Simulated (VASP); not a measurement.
# PbSbS2: results and run times by method

The system is a crystal of composition PbSbS2. A run at the r²SCAN level (4 atoms, 8×8×8 k mesh) needed 10 min in VASP, with 1 MPI rank on an AMD EPYC (Zen 5).

Cell: 4 atoms, space group Amm2, edges of 3.964, 4.293 and 6.294 Å, angles of 90°, 108.4° and 90°, 25.42 Å³ per atom. Single points with forces and stress, computed with VASP 6.6.1. Settings: an 8×8×8 k mesh; no spin polarisation. Hardware for each run: 1 MPI rank on an AMD EPYC (Zen 5).
- PBEsol (plane waves to 500 eV with PAW (Pb_d, S, Sb)): 2.0 min; no gap, pressure −3.1 GPa, largest force 0.100 eV/Å
- r²SCAN (plane waves to 550 eV with PAW (Pb_d, S, Sb); also fields on a grid): 10 min; no gap, pressure −1.2 GPa, largest force 0.155 eV/Å

No ratio is drawn from the two times, since the runs differ in settings. The time of r²SCAN includes a first step with PBE, which took 2.2 min.

Each step of the r²SCAN run was launched with `mpirun -np 1 vasp_std > vasp.out`.

Each time is the wall time of a single run on a shared host, where other jobs can slow it. Results belong to these settings; their convergence is not shown here.
